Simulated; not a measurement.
# Timings for BSiNH4: r²SCAN and PBE0

BSiNH4 (SMILES BN[SiH]) has 7 atoms, and is taken here as neutral and with spin multiplicity 3, which need not be its ground state. A run at the PBE0/def2-TZVPD level (153 basis functions) finished in 3.9 s, on 2 threads of an Arm Neoverse V1. Every run below took under ten seconds.

Neighbour distances include: Si–N 1.75 Å, B–N 1.42 Å, Si–H 1.54 Å, N–H 1.01 Å. Single point, computed with an electronic-structure code. Settings: def2-TZVPD (153 functions); unrestricted. PBE0 took 3.9 s on 2 threads of an Arm Neoverse V1. Result: energy −371.23914 hartree.

Another geometry was used too. Neighbour distances include: Si–N 1.75 Å, B–N 1.39 Å, Si–H 1.50 Å, N–H 1.01 Å. Single point, computed with an electronic-structure code. Settings: def2-SVP (66 functions); unrestricted; no search from other starts. r²SCAN-D4 took 1.7 s on 2 threads of an Arm Neoverse V1. Result: energy −371.19711 hartree.

The PBE0/def2-TZVPD run was launched with `dft run input.yaml --threads 2 --pin off --max-ram 4350MiB --events-out events.jsonl --progress --plain --runs-dir runs`.

Each time is the wall time of a single run on a shared host, where other jobs can slow it. The times of the program are those of a development build of December 2026. Unless noted, its times include a search for a lower state from other starts. Results belong to these settings; their convergence is not shown here.
